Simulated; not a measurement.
# Zn2S: results and run times by method

Zn2S has 3 atoms, and is taken here with a charge of −1 and with spin multiplicity 2. A run at the PBE0-D4/def2-TZVPD level (148 basis functions) finished in 3.5 s, on 4 threads of an AMD EPYC 7R32, building on an earlier run.

Neighbour distances: Zn–Zn 2.43 Å, Zn–S 2.04 Å. Single points, run with an electronic-structure code. Settings: def2-TZVPD (148 functions); unrestricted; no search from other starts; started from an earlier run. Hardware for each run: 4 threads of an AMD EPYC 7R32.

| Method | Energy (hartree) | Wall time |
| --- | --- | --- |
| PBE-D4 | −3956.36853 | 1.8 s |
| r²SCAN-D4 | −3957.00939 | 4.5 s |
| PBE0-D4 | −3956.42642 | 3.5 s |

No ratio to PBE-D4 is drawn for r²SCAN-D4 or PBE0-D4, because of a start from an earlier run. The highest filled level lies above zero in at least one run, where the extra charge is then held only by the finite basis.

The PBE0-D4 run was launched with `dft run in.yaml --threads 4 --pin off --events-out ev --progress --plain --max-ram 3916MiB`.

Times are wall-clock times, each measured once on a host shared with other jobs, which makes it rough. The times of the program are those of a development build of December 2026. Results belong to these settings; their convergence is not shown here.
